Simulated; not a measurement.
# How long does r²SCAN take for CBrClFSi?

CBrClFSi has 5 atoms, and is taken here with a charge of +1 and with spin multiplicity 1. A run at the r²SCAN-D4/def2-SVP level (96 basis functions) finished in 2.6 s, on 1 thread of an Arm Neoverse V2. Every run below took under ten seconds.

Neighbour distances: Si–Br 2.64 Å, C–Br 1.95 Å, C–Cl 1.59 Å, Si–F 1.58 Å. Single points, computed with an electronic-structure code. Hardware for each run: 1 thread of an Arm Neoverse V2.

| Method | Basis | Energy (hartree) | Wall time | Notes |
| --- | --- | --- | --- | --- |
| r²SCAN-D4 | def2-SVP (96 functions) | −3460.62153 | 2.6 s | no search from other starts |
| HF | STO-3G (46 functions) | −3419.96929 | 0.32 s |  |

No ratio is drawn from the two times, since the runs differ in settings.

The r²SCAN-D4/def2-SVP run was launched with `dft run input.yaml --threads 1 --pin off --max-ram 2610MiB --events-out events.jsonl --progress --plain --runs-dir runs`.

Each time is the wall time of a single run on a host shared with other jobs, which makes it rough. The program was a development build of December 2026, and later builds may differ in speed. Unless noted, its times include a search for a lower state from other starts. The results hold for the settings shown, and need not be converged.
